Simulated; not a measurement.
# The cost of calculations on Sr8Ti8O24F

The system is a supercell of composition Sr8Ti8O24F with a charge of −1 per cell. A run at the HSE06 level (41 atoms, 1×1×1 shifted k mesh) needed 20 s, on 8 threads of an AMD EPYC 9R45 (Zen 5). Every run below took under a minute.

Cell: 41 atoms, edges of 7.873 Å, angles of 90°, 11.90 Å³ per atom. Single points with forces, run with an electronic-structure code. Settings: no spin polarisation. Each one ran with 8 threads of an AMD EPYC 9R45 (Zen 5).
- PBE (plane waves to 420 eV with PAW (an earlier set); 2×2×2 shifted mesh): 4.3 s; gap 2.50 eV, largest force 0.086 eV/Å
- PBEsol (plane waves to 420 eV with PAW (an earlier set); 1×1×1 shifted mesh): 1.6 s; gap 2.50 eV, largest force 0.132 eV/Å
- r²SCAN (plane waves to 500 eV with PAW (an earlier set); 1×1×1 shifted mesh): 3.2 s; gap 2.87 eV, largest force 0.179 eV/Å
- HSE06 (plane waves to 420 eV with PAW (an earlier set); 1×1×1 shifted mesh): 20 s; gap 4.09 eV, largest force 0.448 eV/Å

With matching settings and hardware, HSE06 took about 12 times as long as PBEsol. No ratio to PBEsol is drawn for r²SCAN, since the runs differ in settings. The gap is 1.59 eV wider with HSE06 than with PBEsol.

The HSE06 run was launched with `dft run input.yaml --threads 8 --pin off --max-ram 19783MiB --backend cpu --events-out ev --progress --plain --runs-dir out`.

Each time is the wall time of a single run on a shared host, where other jobs can slow it. The program was a development build of December 2026, and later builds may differ in speed. Gaps lie between the cell's highest filled and lowest empty level on the k mesh. The 1×1×1 mesh is coarse, and a denser one would cost more. The results hold for the settings shown, and need not be converged.
